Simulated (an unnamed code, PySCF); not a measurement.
# What PBE and CCSD(T) cost for InHSBrF

InHSBrF (SMILES [F][In]([SH])[Br]) has 5 atoms, and is taken here as neutral and with spin multiplicity 1. A run at the CCSD(T)/def2-QZVPP level (328 basis functions) finished in 20 s in the unnamed code, on one NVIDIA H100 GPU and 2 threads of an AMD EPYC 7R13 (Zen 3).

Neighbour distances: In–Br 2.44 Å, In–S 2.35 Å, In–F 1.94 Å, S–H 1.34 Å. Single points, computed with the unnamed code. Settings: core potential.

| Method | Basis | Energy (hartree) | Correlation energy (hartree) | HOMO–LUMO gap (eV) | Dipole (D) | Wall time | Hardware | Notes |
| --- | --- | --- | --- | --- | --- | --- | --- | --- |
| PBE-D4 | def2-TZVPP (185 functions) | −3262.46525 | – | 3.66 | 2.35 | 2.3 s | 2 threads, AMD EPYC 7R13 (Zen 3) | also forces |
| r²SCAN-D4 | def2-TZVPP (185 functions) | −3263.10192 | – | 4.15 | 2.40 | 4.6 s | 2 threads, AMD EPYC 7R13 (Zen 3) | also forces |
| B3LYP-D4 | def2-TZVPP (185 functions) | −3263.22886 | – | 5.19 | 2.47 | 5.5 s | 2 threads, AMD EPYC 7R13 (Zen 3) | also forces |
| PBE0-D4 | def2-TZVPP (185 functions) | −3262.58262 | – | 5.75 | – | 3.3 s | 2 threads, AMD EPYC 7R13 (Zen 3) |  |
| ωB97M-V | def2-TZVPP (185 functions) | −3262.87010 | – | 9.86 | 2.39 | 13 s | 2 threads, AMD EPYC 7R13 (Zen 3) | also forces |
| B2PLYP | def2-TZVPP (185 functions) | −3262.33566 | – | – | – | 6.0 s | 2 threads, AMD EPYC 7R13 (Zen 3) | 19 frozen orbitals |
| CCSD(T) | def2-TZVPP (185 functions) | −3260.39049 | −1.02183 | – | – | 26 s | 1 × NVIDIA H100 + 2 threads, AMD EPYC 7R13 (Zen 3) | 19 frozen orbitals |
| CCSD(T) | def2-QZVPP (328 functions) | −3260.96777 | −1.53202 | – | – | 20 s | 1 × NVIDIA H100 + 2 threads, AMD EPYC 7R13 (Zen 3) | 19 frozen orbitals |

On like hardware and at like settings, r²SCAN-D4/def2-TZVPP took about 2.0 times as long as PBE-D4/def2-TZVPP, and ωB97M-V/def2-TZVPP about 5.4 times. No ratio to PBE-D4/def2-TZVPP is drawn for some of the others, since the runs differ in hardware or settings.

Neighbour distances: In–Br 2.44 Å, In–S 2.35 Å, In–F 1.94 Å, S–H 1.34 Å. Single point, run with PySCF 2.14.0. Settings: STO-3G (60 functions). G₀W₀@B3LYP result: HOMO–LUMO gap 10.80 eV.

The GW gap is that between quasiparticle levels.

Neighbour distances at the start: In–Br 2.49 Å, In–S 2.42 Å, In–F 1.99 Å, S–H 1.33 Å. Geometry optimisation, run with the unnamed code. Settings: def2-TZVP (172 functions); core potential. PBE0-D4 took 25 s on one NVIDIA H100 GPU and 2 threads of an AMD EPYC 7R13 (Zen 3). Result: energy −3262.58215 hartree, dipole 1.70 D.

The CCSD(T)/def2-QZVPP run was launched with `dft run in.yaml --threads 2 --pin off --events-out ev --progress --plain --max-ram 32768MiB --backend cuda --devices 0, --max-vram 18GiB`.

Times are wall-clock times, each measured once on a host shared with other jobs, which makes it rough. Other jobs may have used the GPU too. The times of the unnamed code are those of a development build of December 2026. Unless noted, its times include a search for a lower state from other starts. The results hold for the settings shown, and need not be converged.
